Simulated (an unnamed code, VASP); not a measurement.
# How long does r²SCAN take for CClF3?

The system is a crystal of composition CClF3. A relaxation of cell and atoms at the r²SCAN+rVV10 level (10 atoms, 6×6×4 k mesh) needed 52 min in VASP, with 1 MPI rank on an Intel Xeon (Emerald Rapids).

Starting cell: 10 atoms, space group P6_3/mmc, edges of 4.583, 4.583 and 7.294 Å, angles of 90°, 90° and 120°, 13.27 Å³ per atom. Relaxation of cell and atoms, computed with VASP 6.6.1. Settings: plane waves to 660 eV with PAW (C, Cl, F); a 6×6×4 k mesh; no spin polarisation. r²SCAN+rVV10 took 52 min with 1 MPI rank on an Intel Xeon (Emerald Rapids). Result: relaxed volume 13.36 Å³/atom, no gap.

The time of r²SCAN+rVV10 includes a first relaxation with PBE, which took 11 min.

Starting cell: 10 atoms, space group P6_3/mmc, edges of 5.923, 5.923 and 5.276 Å, angles of 90°, 90° and 120°, 16.03 Å³ per atom. Relaxation of cell and atoms, computed with the unnamed code. Settings: plane waves to 420 eV with PAW; a 6×6×6 k mesh; no spin polarisation; PBEsol. Result: relaxed volume 13.27 Å³/atom, no gap.

Each step of the r²SCAN+rVV10 run was launched with `mpirun -np 1 vasp_std > vasp.out`.

Times are wall-clock times, each measured once on a host shared with other jobs, which makes it rough. The results hold for the settings shown, and need not be converged.
